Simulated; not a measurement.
# Timings for B63N64: r²SCAN and HSE06

The system is a supercell of composition B63N64 with a charge of −3 per cell. A run at the HSE06 level (127 atoms, 1×1×1 shifted k mesh) needed 17 s, on one NVIDIA H100 GPU and 4 threads of an AMD EPYC 7R13 (Zen 3). Every run below took under a minute.

Cell: 127 atoms, edges of 10.251 Å, angles of 60°, 6.00 Å³ per atom. Single points with forces, computed with an electronic-structure code. Settings: a 1×1×1 shifted k mesh; no spin polarisation. Hardware for each run: one NVIDIA H100 GPU and 4 threads of an AMD EPYC 7R13 (Zen 3).
- r²SCAN (plane waves to 500 eV with PAW (an earlier set)): 3.3 s; gap 3.47 eV, largest force 0.149 eV/Å
- HSE06 (plane waves to 420 eV with PAW (an earlier set)): 17 s; gap 4.33 eV, largest force 0.201 eV/Å

No ratio is drawn from the two times, since the runs differ in settings.

Each time is the wall time of a single run on a host shared with other jobs, which makes it rough. Other jobs may have used the GPU too. The times of the program are those of a development build of December 2026. Gaps lie between the cell's highest filled and lowest empty level on the k mesh. The 1×1×1 mesh is coarse, and a denser one would cost more. Results belong to these settings; their convergence is not shown here.
